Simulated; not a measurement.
# Co4Si26 at 3 levels of theory: results, times and hardware

The system is an interface cell of composition Co4Si26. A run at the r²SCAN level (30 atoms, 12×12×1 k mesh) took 75 s, on 4 threads of an Intel Xeon Platinum 8259CL (Cascade Lake). Every run below took under five minutes.

Cell: 30 atoms, edges of 3.840, 3.840 and 39.976 Å, angles of 90°, 90° and 120°. Single points, run with an electronic-structure code. Settings: a 12×12×1 k mesh; no spin polarisation. Each one ran with 4 threads of an Intel Xeon Platinum 8259CL (Cascade Lake).
- LDA (plane waves to 420 eV with PAW): 28 s; no gap
- PBE (plane waves to 420 eV with PAW; also DOS): 35 s; no gap
- r²SCAN (plane waves to 500 eV with PAW; also fields on a grid): 75 s; no gap

No ratio to PBE is drawn for r²SCAN, since the runs differ in settings.

The r²SCAN run was launched with `dft run input.yaml --threads 4 --pin off --max-ram 11776MiB --backend cpu --events-out ev --progress --plain --runs-dir out`.

Times are wall-clock times, each measured once on a shared host, where other jobs can slow it. The times of the program are those of a development build of December 2026. The results hold for the settings shown, and need not be converged.
